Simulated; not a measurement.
# What PBE and r²SCAN cost for Li2CO3

The system is a crystal of composition Li2CO3. A relaxation of cell and atoms at the r²SCAN level (12 atoms, 6×6×4 k mesh) took 58 s, on 1 thread of an Arm Neoverse V1. Every run below took under a minute.

Starting cell: 12 atoms, space group P6_3/mcm, edges of 4.653, 4.653 and 5.383 Å, angles of 90°, 90° and 120°, 8.41 Å³ per atom. Relaxations of cell and atoms, run with an electronic-structure code. Settings: a 6×6×4 k mesh; no spin polarisation.
- PBE (plane waves to 420 eV with PAW): 30 s on 1 thread of an Intel Xeon Platinum 8259CL (Cascade Lake); relaxed volume 8.38 Å³/atom, gap 3.82 eV
- r²SCAN (plane waves to 500 eV with PAW): 58 s on 1 thread of an Arm Neoverse V1; relaxed volume 8.04 Å³/atom, gap 4.46 eV

No ratio is drawn from the two times, since the runs differ in hardware and settings.

The r²SCAN run was launched with `dft run input.yaml --threads 1 --pin off --max-ram 3072MiB --backend cpu --events-out ev --progress --plain --runs-dir out`.

Each time is the wall time of a single run on a shared host, where other jobs can slow it. The times of the program are those of a development build of December 2026. Gaps are read on the k mesh, which can miss the band edges. The results hold for the settings shown, and need not be converged.
